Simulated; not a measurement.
# The cost of calculations on GeHSF2

GeHSF2 (SMILES [F][Ge]([F])[SH]) has 5 atoms, and is taken here as neutral and with spin multiplicity 2. A run at the CCSD(T)/def2-TZVPP level (166 basis functions) took 92 s, on 4 threads of an Intel Xeon Platinum 8488C (Sapphire Rapids). Every run below took under five minutes.

Neighbour distances: Ge–S 2.23 Å, Ge–F 1.73 to 1.74 Å, S–H 1.35 Å. Single points, run with an electronic-structure code. Settings: unrestricted. Hardware for each run: 4 threads of an Intel Xeon Platinum 8488C (Sapphire Rapids).

| Method | Basis | Energy (hartree) | Correlation energy (hartree) | Dipole (D) | Wall time | Notes |
| --- | --- | --- | --- | --- | --- | --- |
| BLYP-D4 | def2-TZVPP (166 functions) | −2675.71846 | – | – | 1.6 s |  |
| revPBE-D4 | def2-TZVPP (166 functions) | −2675.37207 | – | – | 1.4 s |  |
| B97M-V | def2-TZVPP (166 functions) | −2675.09669 | – | – | 4.0 s |  |
| r²SCAN-D4 | def2-TZVPP (166 functions) | −2675.54849 | – | 2.52 | 2.7 s | also forces |
| HSE06-D4 | def2-TZVPP (166 functions) | −2675.05864 | – | – | 2.6 s |  |
| PBE0-D4 | def2-TZVPP (166 functions) | −2675.07303 | – | – | 2.3 s |  |
| r²SCAN0-D4 | def2-TZVPP (166 functions) | −2675.49378 | – | – | 3.5 s |  |
| PBE-QIDH | def2-TZVPP (166 functions) | −2674.63104 | – | – | 3.2 s | 16 frozen orbitals |
| MP2 | def2-QZVPP (303 functions) | −2673.83386 | −1.22686 | – | 11 s | 16 frozen orbitals |
| RPA@PBE | def2-TZVPP (166 functions) | −2673.85356 | −1.38926 | – | 3.8 s | 16 frozen orbitals |
| CCSD(T) | def2-TZVPP (166 functions) | −2673.49043 | −0.94692 | – | 92 s | 16 frozen orbitals |

No ratio to BLYP-D4/def2-TZVPP is drawn for the higher levels, because of different settings or searches for a lower state.

The CCSD(T)/def2-TZVPP run was launched with `dft run in.yaml --threads 4 --pin off --events-out ev --progress --plain --max-ram 10444MiB`.

Each time is the wall time of a single run on a host shared with other jobs, which makes it rough. The program was a development build of December 2026, and later builds may differ in speed. Unless noted, its times include a search for a lower state from other starts. The results hold for the settings shown, and need not be converged.
